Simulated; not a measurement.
# What LDA and CCSD(T) cost for C10H14

C10H14 (SMILES CC(C)Cc1ccccc1) has 24 atoms, and is taken here as neutral and with spin multiplicity 1. A run at the CCSD(T)/def2-TZVPP level (506 basis functions) took 50 s, on one NVIDIA H100 GPU and 4 threads of an AMD EPYC 7R13 (Zen 3).

Neighbour distances: C–C 1.39 to 1.53 Å, C–H 1.08 to 1.10 Å. Single points, run with an electronic-structure code. Each one ran with one NVIDIA H100 GPU and 4 threads of an AMD EPYC 7R13 (Zen 3).

| Method | Basis | Energy (hartree) | Correlation energy (hartree) | HOMO–LUMO gap (eV) | Dipole (D) | Wall time | Notes |
| --- | --- | --- | --- | --- | --- | --- | --- |
| LDA | def2-TZVPP (506 functions) | −385.99948 | – | 4.84 | – | 7.5 s |  |
| BLYP-D4 | def2-TZVPP (506 functions) | −389.48962 | – | 4.86 | – | 9.5 s |  |
| B97M-V | def2-TZVPP (506 functions) | −389.67175 | – | 5.27 | – | 9.0 s |  |
| r²SCAN-D4 | def2-TZVPP (506 functions) | −389.41454 | – | 5.24 | 0.37 | 11 s | also forces |
| HSE06-D4 | def2-TZVPP (506 functions) | −389.16259 | – | 6.00 | – | 8.0 s |  |
| PBE0-D4 | def2-TZVPP (506 functions) | −389.18772 | – | 6.77 | – | 11 s |  |
| r²SCANh-D4 | def2-TZVPP (506 functions) | −389.40041 | – | 5.94 | – | 7.5 s |  |
| PBE-QIDH | def2-TZVPP (506 functions) | −389.11132 | – | – | – | 11 s | 10 frozen orbitals |
| MP2 | def2-QZVPP (990 functions) | −388.75348 | −1.75490 | – | – | 13 s | 10 frozen orbitals |
| RPA@PBE | def2-TZVPP (506 functions) | −389.58032 | −2.68451 | – | – | 5.5 s | 10 frozen orbitals |
| CCSD(T) | def2-TZVPP (506 functions) | −388.77828 | −1.79652 | – | – | 50 s | 10 frozen orbitals |

No ratio to LDA/def2-TZVPP is drawn for the higher levels, because of different settings or a GPU on a shared host.

The CCSD(T)/def2-TZVPP run was launched with `dft run in.yaml --threads 4 --pin off --events-out ev --progress --plain --max-ram 66560MiB --backend cuda --devices 0, --max-vram 37GiB`.

Each time is the wall time of a single run on a shared host, where other jobs can slow it. Other jobs may have used the GPU too. The program was a development build of December 2026, and later builds may differ in speed. Unless noted, its times include a search for a lower state from other starts. Results belong to these settings; their convergence is not shown here.
